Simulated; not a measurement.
The cost of calculations on CH10Ge2SSi

CH10Ge2SSi (SMILES C[SiH2][GeH2][S][GeH3]) has 15 atoms, and is taken here as neutral and with spin multiplicity 1. A run at the CCSD(T)/def2-SVP level (164 basis functions) needed 54 s, on 4 threads of an Arm Neoverse V1. Every run below took under a minute.

Neighbour distances include: Ge–S 2.23 to 2.25 Å, Ge–Si 2.39 Å, Si–C 1.88 Å, Ge–H 1.54 Å. Single points, run with an electronic-structure code. Each one ran with 4 threads of an Arm Neoverse V1.

Method   Basis                       Energy (hartree)  Correlation energy (hartree)  Wall time  Notes
MP2      def2-TZVPP (351 functions)  −4881.98714       −1.00800                      14 s       29 frozen orbitals
CCSD(T)  def2-SVP (164 functions)    −4881.10078       −0.93656                      54 s       29 frozen orbitals

No ratio is drawn from the two times, since the runs differ in settings.

Another geometry was used too. Neighbour distances include: Ge–S 2.19 to 2.25 Å, Ge–Si 2.37 Å, Si–C 1.90 Å, Ge–H 1.50 to 1.53 Å. Single point, run with an electronic-structure code. Settings: def2-SVP (164 functions); no search from other starts. r²SCAN-D4 took 2.6 s on 4 threads of an Arm Neoverse V1. Result: energy −4885.00080 hartree.

The CCSD(T)/def2-SVP run was launched with:
    dft run input.yaml --threads 4 --pin off --max-ram 7830MiB --events-out events.jsonl --progress --plain --runs-dir runs

Times are wall-clock times, each measured once on a host shared with other jobs, which makes it rough. The program was a development build of December 2026, and later builds may differ in speed. Unless noted, its times include a search for a lower state from other starts. The results hold for the settings shown, and need not be converged.
